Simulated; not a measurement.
# How long does CCSD(T) take for Te4?

Te4 has 4 atoms, and is taken here with a charge of +2 and with spin multiplicity 1. A run at the CCSD(T)/def2-SVP level (104 basis functions) finished in 7.0 s, on 4 threads of an Arm Neoverse V1, building on an earlier run.

Neighbour distances: Te–Te 2.75 Å. Single points, run with an electronic-structure code. Settings: no search from other starts; core potential; started from an earlier run. Each one ran with 4 threads of an Arm Neoverse V1.

| Method | Basis | Energy (hartree) | Correlation energy (hartree) | HOMO–LUMO gap (eV) | Wall time | Notes |
| --- | --- | --- | --- | --- | --- | --- |
| PBE-D4 | def2-TZVP (200 functions) | −1071.52207 | – | 1.64 | 2.3 s |  |
| revPBE-D4 | def2-TZVP (200 functions) | −1071.73152 | – | 1.64 | 2.4 s |  |
| r²SCAN-D4 | def2-TZVP (200 functions) | −1071.93611 | – | 1.76 | 6.0 s |  |
| HF | def2-TZVP (200 functions) | −1067.40304 | – | 6.38 | 4.8 s |  |
| B3LYP-D4 | def2-TZVP (200 functions) | −1071.87570 | – | 2.55 | 4.2 s |  |
| HSE06-D4 | def2-TZVP (200 functions) | −1071.55665 | – | 2.12 | 5.5 s |  |
| PBE0-D4 | def2-TZVP (200 functions) | −1071.56111 | – | 2.82 | 4.4 s |  |
| MP2 | def2-TZVP (200 functions) | −1069.25343 | −1.85034 | – | 8.5 s | 16 frozen orbitals |
| RPA@PBE | def2-TZVP (200 functions) | −1069.62244 | −2.27310 | – | 10 s | 16 frozen orbitals |
| CCSD(T) | def2-SVP (104 functions) | −1067.87692 | −0.53132 | – | 7.0 s | 16 frozen orbitals |

No ratio to PBE-D4/def2-TZVP is drawn for the higher levels, because of different settings or a start from an earlier run.

Neighbour distances at the start: Te–Te 2.75 Å. Geometry optimisations, run with an electronic-structure code. Settings: core potential.

| Method | Basis | Energy (hartree) | Wall time | Hardware |
| --- | --- | --- | --- | --- |
| PBE-D4 | def2-SVP (104 functions) | −1071.47064 | 11 s | 2 threads, Intel Xeon at 2.7 GHz |
| r²SCAN-D4 | def2-TZVPP (200 functions) | −1071.93741 | 80 s | 4 threads, AMD EPYC (Zen 3) |
| B3LYP-D4 | def2-TZVPP (200 functions) | −1071.87619 | 1.9 min | 4 threads, AMD EPYC (Zen 3) |

No ratio to PBE-D4/def2-SVP is drawn for r²SCAN-D4/def2-TZVPP or B3LYP-D4/def2-TZVPP, since the runs differ in hardware and settings.

The CCSD(T)/def2-SVP run was launched with `dft run in.yaml --threads 4 --pin off --events-out ev --progress --plain --max-ram 3916MiB`.

Times are wall-clock times, each measured once on a host shared with other jobs, which makes it rough. The times of the program are those of a development build of December 2026. Unless noted, its times include a search for a lower state from other starts. The results hold for the settings shown, and need not be converged.
